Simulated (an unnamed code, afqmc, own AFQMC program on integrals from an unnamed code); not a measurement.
# Timings for GaAlHF: PBE, CCSDT(Q) and more

GaAlHF has 4 atoms, and is taken here as neutral and with spin multiplicity 1. A run at the CCSDT(Q)/cc-pVTZ level (121 basis functions) finished in 15 s in the unnamed code, on one NVIDIA H100 GPU and 2 threads of an AMD EPYC 7R13 (Zen 3).

Neighbour distances: Ga–Al 2.66 Å, Al–F 1.66 Å, Ga–H 1.85 Å. Single points, computed with the unnamed code.

| Method | Basis | Energy (hartree) | Correlation energy (hartree) | Wall time | Hardware | Notes |
| --- | --- | --- | --- | --- | --- | --- |
| PBE | cc-pVTZ (121 functions) | −2267.32849 | – | 6.0 s | 1 thread, AMD EPYC 7R13 (Zen 3) | unrestricted |
| r²SCAN | cc-pVTZ (121 functions) | −2267.76519 | – | 17 s | 1 thread, AMD EPYC 7R13 (Zen 3) | unrestricted |
| HF | cc-pVTZ (121 functions) | −2265.30792 | – | 15 s | 1 thread, AMD EPYC 7R13 (Zen 3) | unrestricted |
| B3LYP | cc-pVTZ (121 functions) | −2267.92732 | – | 4.3 s | 1 thread, AMD EPYC 7R13 (Zen 3) | unrestricted |
| PBE0 | cc-pVTZ (121 functions) | −2267.38452 | – | 4.8 s | 1 thread, AMD EPYC 7R13 (Zen 3) | unrestricted |
| ωB97M-V | cc-pVTZ (121 functions) | −2267.70679 | – | 13 s | 1 thread, AMD EPYC 7R13 (Zen 3) | unrestricted |
| B2PLYP | cc-pVTZ (121 functions) | −2267.26941 | – | 9.5 s | 1 thread, AMD EPYC 7R13 (Zen 3) | 20 frozen orbitals; unrestricted |
| MP2 | 6-31G* (71 functions) | −2265.19789 | −0.27391 | 1.5 s | 1 thread, Arm Neoverse V2 | 20 frozen orbitals; no search from other starts; also forces |
| RPA@PBE | cc-pVTZ (121 functions) | −2265.90750 | −0.64479 | 11 s | 1 thread, AMD EPYC 7R13 (Zen 3) | 20 frozen orbitals; unrestricted |
| MRCISD+Q(8,8) | cc-pVDZ (64 functions) | −2265.52194 | – | 48 s | 1 thread, Arm Neoverse V2 | frozen core |
| CCSD(T) | cc-pVTZ (121 functions) | −2265.73009 | −0.42234 | 4.4 s | 1 thread, AMD EPYC 7R13 (Zen 3) | 20 frozen orbitals |
| CCSDT(Q) | cc-pVTZ (121 functions) | −2265.73180 | −0.42404 | 15 s | 1 × NVIDIA H100 + 2 threads, AMD EPYC 7R13 (Zen 3) | 20 frozen orbitals |

No ratio to PBE/cc-pVTZ is drawn for the higher levels, because of different hardware or settings or searches for a lower state. CCSDT(Q)/cc-pVTZ lies 1.71 millihartree below CCSD(T)/cc-pVTZ.

The geometry is the same as above. Single point, run with afqmc (an in-house AFQMC program). Settings: cc-pVDZ (64 functions); unrestricted; 14 correlated electrons; integrals made beforehand. AFQMC/HF (phaseless, with the HF trial state; statistical error 2.80 millihartree) result: energy −2265.52867 hartree.

The CCSDT(Q)/cc-pVTZ run was launched with `dft run in.yaml --threads 2 --pin off --events-out ev --progress --plain --max-ram 23808MiB --backend cuda --devices 0, --max-vram 18GiB`.

Times are wall-clock times, each measured once on a host shared with other jobs, which makes it rough. Other jobs may have used the GPU too. The unnamed code was a development build of December 2026, and later builds may differ in speed. Unless noted, its times include a search for a lower state from other starts. The results hold for the settings shown, and need not be converged.
